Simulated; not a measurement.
# How long does CCSD(T) take for CH4ClFHfOS?

CH4ClFHfOS (SMILES C[S][Hf]([OH])([F])[Cl]) has 10 atoms, and is taken here as neutral and with spin multiplicity 1. A run at the CCSD(T)/def2-TZVPP level (289 basis functions) finished in 6.0 s, on one NVIDIA H100 GPU and 2 threads of an AMD EPYC 7R13 (Zen 3).

Neighbour distances include: Hf–Cl 2.35 Å, Hf–S 2.43 Å, Hf–F 1.90 Å, Hf–O 1.90 Å. Single points, computed with an electronic-structure code. Settings: core potential. Hardware for each run: one NVIDIA H100 GPU and 2 threads of an AMD EPYC 7R13 (Zen 3).

| Method | Basis | Energy (hartree) | Correlation energy (hartree) | HOMO–LUMO gap (eV) | Dipole (D) | Wall time | Notes |
| --- | --- | --- | --- | --- | --- | --- | --- |
| PBE-D4 | def2-TZVPP (289 functions) | −1121.84997 | – | 3.70 | 3.51 | 2.6 s | also forces |
| r²SCAN-D4 | def2-TZVPP (289 functions) | −1122.27991 | – | 4.15 | 3.63 | 2.3 s | also forces |
| PBE0-D4 | def2-TZVPP (289 functions) | −1121.88755 | – | 5.73 | – | 2.1 s |  |
| ωB97M-V | def2-TZVPP (289 functions) | −1122.21777 | – | 9.88 | 3.55 | 3.4 s | also forces |
| ωB97X-V | def2-TZVPP (289 functions) | −1122.18485 | – | 10.17 | – | 3.2 s |  |
| B2PLYP | def2-TZVPP (289 functions) | −1121.91437 | – | – | – | 2.3 s | 13 frozen orbitals |
| MP2 | def2-QZVPP (512 functions) | −1120.95507 | −1.49067 | – | – | 3.3 s | 13 frozen orbitals |
| CCSD(T) | def2-TZVPP (289 functions) | −1120.87173 | −1.44193 | – | – | 6.0 s | 13 frozen orbitals |

No ratio to PBE-D4/def2-TZVPP is drawn for the higher levels, because of different settings or a GPU on a shared host.

The CCSD(T)/def2-TZVPP run was launched with `dft run in.yaml --threads 2 --pin off --events-out ev --progress --plain --max-ram 22528MiB --backend cuda --devices 0, --max-vram 18GiB`.

Times are wall-clock times, each measured once on a host shared with other jobs, which makes it rough. Other jobs may have used the GPU too. The times of the program are those of a development build of December 2026. Unless noted, its times include a search for a lower state from other starts. The results hold for the settings shown, and need not be converged.
